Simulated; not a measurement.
How long does CCSD(T) take for CH6Si2Te?

CH6Si2Te has 10 atoms, and is taken here as neutral and with spin multiplicity 1. A run at the CCSD(T)/def2-TZVPP level (249 basis functions) needed 2.4 min, on 4 threads of an Arm Neoverse V2.

Neighbour distances include: Si–Te 2.51 to 3.11 Å, C–Te 2.18 Å, Si–Si 2.33 Å, Si–C 1.89 Å. Single points, run with an electronic-structure code. Settings: core potential. Each run used 4 threads of an Arm Neoverse V2.

Method     Basis                       Energy (hartree)  Correlation energy (hartree)  HOMO–LUMO gap (eV)  Dipole (D)  Wall time  Notes
PBE-D4     def2-TZVPP (249 functions)  −888.41370        –                             3.15                0.86        2.4 s      also forces
r²SCAN-D4  def2-TZVPP (249 functions)  −888.79832        –                             3.57                0.96        4.8 s      also forces
B3LYP-D4   def2-TZVPP (249 functions)  −888.92007        –                             4.52                0.93        4.8 s      also forces
PBE0-D4    def2-TZVPP (249 functions)  −888.49753        –                             4.93                –           3.1 s
ωB97X-V    def2-TZVPP (249 functions)  −888.65154        –                             9.02                –           8.0 s
B2PLYP     def2-TZVPP (249 functions)  −888.30704        –                             –                   –           6.0 s      15 frozen orbitals
MP2        def2-QZVPP (459 functions)  −887.36458        −1.07297                      –                   –           18 s       15 frozen orbitals
CCSD(T)    def2-TZVPP (249 functions)  −887.20435        −0.93392                      –                   –           2.4 min    15 frozen orbitals

At the same numerical settings on the same kind of machine, r²SCAN-D4/def2-TZVPP took about 2.0 times as long as PBE-D4/def2-TZVPP, and B3LYP-D4/def2-TZVPP about 2.0 times. No ratio to PBE-D4/def2-TZVPP is drawn for the other higher levels, since the runs differ in settings.

The CCSD(T)/def2-TZVPP run was launched with:
    dft run in.yaml --threads 4 --pin off --events-out ev --progress --plain --max-ram 10444MiB

Each time is the wall time of a single run on a shared host, where other jobs can slow it. The program was a development build of December 2026, and later builds may differ in speed. Unless noted, its times include a search for a lower state from other starts. The results hold for the settings shown, and need not be converged.
